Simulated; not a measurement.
# GeS2: results and run times by method

GeS2 has 3 atoms, and is taken here with a charge of −1 and with spin multiplicity 2. A run at the CCSD(T)/def2-TZVPPD level (156 basis functions) finished in 16 s, on 4 threads of an Arm Neoverse V1, building on an earlier run. Every run below took under a minute.

Neighbour distances: Ge–S 2.11 Å. Single points, computed with an electronic-structure code. Settings: unrestricted; no search from other starts. Each one ran with 4 threads of an Arm Neoverse V1.

| Method | Basis | Energy (hartree) | Correlation energy (hartree) | Wall time | Notes |
| --- | --- | --- | --- | --- | --- |
| PBE-D4 | def2-TZVPD (146 functions) | −2872.89068 | – | 1.8 s | started from an earlier run |
| r²SCAN-D4 | def2-TZVPD (146 functions) | −2873.47407 | – | 4.7 s | started from an earlier run |
| HF | 6-31G (53 functions) | −2870.10214 | – | 0.35 s |  |
| BHLYP-D4 | def2-TZVPD (146 functions) | −2873.50950 | – | 3.3 s | started from an earlier run |
| PBE0-D4 | def2-TZVPD (146 functions) | −2872.99698 | – | 2.9 s | started from an earlier run |
| ωB97M-V | def2-TZVPD (146 functions) | −2873.37507 | – | 8.5 s | started from an earlier run |
| B2PLYP | def2-TZVPD (146 functions) | −2872.91334 | – | 3.8 s | 19 frozen orbitals; started from an earlier run |
| MP2 | def2-TZVPD (146 functions) | −2871.12507 | −0.57006 | 1.8 s | 19 frozen orbitals; started from an earlier run |
| RPA@PBE | def2-TZVPD (146 functions) | −2871.41357 | −0.91678 | 2.9 s | 19 frozen orbitals; started from an earlier run |
| CCSD(T) | def2-TZVPPD (156 functions) | −2871.18555 | −0.63051 | 16 s | 19 frozen orbitals; started from an earlier run |

No ratio to PBE-D4/def2-TZVPD is drawn for the higher levels, because of different settings or a start from an earlier run.

The CCSD(T)/def2-TZVPPD run was launched with `dft run in.yaml --threads 4 --pin off --events-out ev --progress --plain --max-ram 3916MiB`.

Each time is the wall time of a single run on a host shared with other jobs, which makes it rough. The program was a development build of December 2026, and later builds may differ in speed. The results hold for the settings shown, and need not be converged.
